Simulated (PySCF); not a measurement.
# Timings for C6H13BNP: KT3 and PBE0

C6H13BNP (SMILES C[P+](C)([BH2-]C#N)C1CC1) has 22 atoms, and is taken here as neutral and with spin multiplicity 1. An NMR calculation at the PBE0/pcSseg-1 level (225 basis functions) needed 39 s in PySCF, on 1 thread of an AMD EPYC 7R13 (Zen 3).

Neighbour distances include: C–P 1.81 to 1.82 Å, B–P 1.93 Å, C–N 1.16 Å, C–C 1.49 to 1.51 Å. NMR calculations, run with PySCF 2.14.0 (with in-house routines). Settings: pcSseg-1 (225 functions); density fitting. Each run used 1 thread of an AMD EPYC 7R13 (Zen 3).
- KT3: 54 s; mean C shielding 156.8 ppm, mean H shielding 30.23 ppm, HOMO–LUMO gap 6.24 eV
- PBE0 (continuum solvent, dimethylsulfoxide; also field gradients): 39 s; mean C shielding 156.3 ppm, mean H shielding 30.07 ppm, HOMO–LUMO gap 8.54 eV

No ratio is drawn from the two times, since the runs differ in settings.

Each time is the wall time of a single run on a host shared with other jobs, which makes it rough. Results belong to these settings; their convergence is not shown here.
